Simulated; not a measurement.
# CH4ClSn: results and run times by method

CH4ClSn has 7 atoms, and is taken here with a charge of +1 and with spin multiplicity 1. A run at the CCSD(T)/def2-TZVPP level (179 basis functions) needed 71 s, on 2 threads of an Arm Neoverse V2. Every run below took under five minutes.

Neighbour distances include: Sn–C 1.98 Å, C–Cl 1.73 Å, Sn–H 1.68 Å, Cl–H 1.32 Å. Single points, computed with an electronic-structure code. Settings: def2-TZVPP (179 functions); core potential. Each run used 2 threads of an Arm Neoverse V2.

| Method | Energy (hartree) | Correlation energy (hartree) | HOMO–LUMO gap (eV) | Wall time | Notes |
| --- | --- | --- | --- | --- | --- |
| PBE-D4 | −714.39001 | – | – | 2.2 s |  |
| r²SCAN-D4 | −714.65311 | – | – | 4.7 s |  |
| B3LYP-D4 | −714.72626 | – | – | 2.8 s |  |
| PBE0-D4 | −714.43649 | – | 4.75 | 3.1 s |  |
| ωB97M-V | −714.52576 | – | – | 10 s |  |
| CCSD(T) | −713.40825 | −0.73851 | – | 71 s | 10 frozen orbitals |

At the same numerical settings on the same kind of machine, r²SCAN-D4 took about 2.2 times as long as PBE-D4, ωB97M-V about 4.6 times and CCSD(T) about 33 times.

The CCSD(T) run was launched with `dft run in.yaml --threads 2 --pin off --events-out ev --progress --plain --max-ram 4352MiB`.

Times are wall-clock times, each measured once on a host shared with other jobs, which makes it rough. The times of the program are those of a development build of December 2026. Unless noted, its times include a search for a lower state from other starts. Results belong to these settings; their convergence is not shown here.
